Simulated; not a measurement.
# Timings for C6H3ClO: r²SCAN, CCSD(T) and more

C6H3ClO (SMILES C#Cc1cocc1Cl) has 11 atoms, and is taken here as neutral and with spin multiplicity 1. A run at the CCSD(T)/def2-SVP level (131 basis functions) finished in 41 s, on 2 threads of an Arm Neoverse V2. Every run below took under a minute.

Neighbour distances: C–Cl 1.71 Å, C–O 1.34 to 1.35 Å, C–C 1.21 to 1.44 Å, C–H 1.07 to 1.09 Å. Single points, computed with an electronic-structure code. Each one ran with 2 threads of an Arm Neoverse V2.

| Method | Basis | Energy (hartree) | Correlation energy (hartree) | Wall time | Notes |
| --- | --- | --- | --- | --- | --- |
| MP2 | def2-TZVPP (301 functions) | −764.67637 | −1.33921 | 16 s | 12 frozen orbitals |
| CCSD(T) | def2-SVP (131 functions) | −763.99287 | −1.15973 | 41 s | 12 frozen orbitals |

No cost ratio is given, since the runs differ in settings.

Another geometry was used too. Neighbour distances: C–Cl 1.71 Å, C–O 1.34 Å, C–C 1.20 to 1.43 Å, C–H 1.05 to 1.07 Å. Single point, run with an electronic-structure code. Settings: def2-SVP (131 functions); no search from other starts. r²SCAN-D4 took 3.6 s on 2 threads of an Arm Neoverse V2. Result: energy −765.19429 hartree, HOMO–LUMO gap 4.64 eV.

The CCSD(T)/def2-SVP run was launched with `dft run input.yaml --threads 2 --pin off --max-ram 5220MiB --events-out events.jsonl --progress --plain --runs-dir runs`.

Times are wall-clock times, each measured once on a host shared with other jobs, which makes it rough. The program was a development build of December 2026, and later builds may differ in speed. Unless noted, its times include a search for a lower state from other starts. The results hold for the settings shown, and need not be converged.
